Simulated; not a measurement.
# PdSi31: results and run times by method

The system is a supercell of composition PdSi31 with a charge of +1 per cell. A run at the HSE06 level (32 atoms, 1×1×1 shifted k mesh) finished in 25 s, on one NVIDIA H100 GPU and 2 threads of an AMD EPYC 7R13 (Zen 3), building on an earlier run.

Cell: 32 atoms, edges of 9.474 Å, angles of 109.5°, 20.46 Å³ per atom. Single points with forces, computed with an electronic-structure code. Settings: a 1×1×1 shifted k mesh; spin-polarised; total moment held. Hardware for each run: one NVIDIA H100 GPU and 2 threads of an AMD EPYC 7R13 (Zen 3).

| Method | Basis | Gap (eV) | Largest force (eV/Å) | Net moment (μB) | Wall time | Notes |
| --- | --- | --- | --- | --- | --- | --- |
| LDA | PAW (an earlier set), 420 eV | 0.12 | 0.240 | 1.00 | 3.4 s |  |
| PBE | PAW (an earlier set), 550 eV | 0.19 | 0.032 | 1.00 | 3.1 s |  |
| r²SCAN | PAW (an earlier set), 500 eV | 0.34 | 0.025 | 1.00 | 4.3 s |  |
| HSE06 | PAW (an earlier set), 420 eV | – | 0.044 | – | 25 s | started from an earlier run; also populations, field gradients and analysis of states |

No ratio to PBE is drawn for r²SCAN or HSE06, since the runs differ in settings. At one k point in this cell, the results of HSE06 may be off.

Another structure of this composition, at the start: 32 atoms, edges of 9.429 Å, angles of 109.5°, 20.16 Å³ per atom. Relaxation of the atoms, computed with an electronic-structure code. Further output: populations and fields on a grid. Settings: plane waves to 500 eV with PAW; a 2×2×2 shifted k mesh; spin-polarised. r²SCAN took 14 min on 8 threads of an AMD EPYC (Zen 3). Result: gap 0.10 eV, net moment 0.50 μB.

The r²SCAN (relaxation) run was launched with `dft run input.yaml --threads 8 --pin off --max-ram 20480MiB --backend cpu --events-out ev --progress --plain --runs-dir out`.

Times are wall-clock times, each measured once on a shared host, where other jobs can slow it. Other jobs may have used the GPU too. The times of the program are those of a development build of December 2026. With spin, its times can include a search for a lower state. Gaps lie between the cell's highest filled and lowest empty level on the k mesh. The 1×1×1 mesh is coarse, and a denser one would cost more. Some runs may not have reached the lowest state. The results hold for the settings shown, and need not be converged.
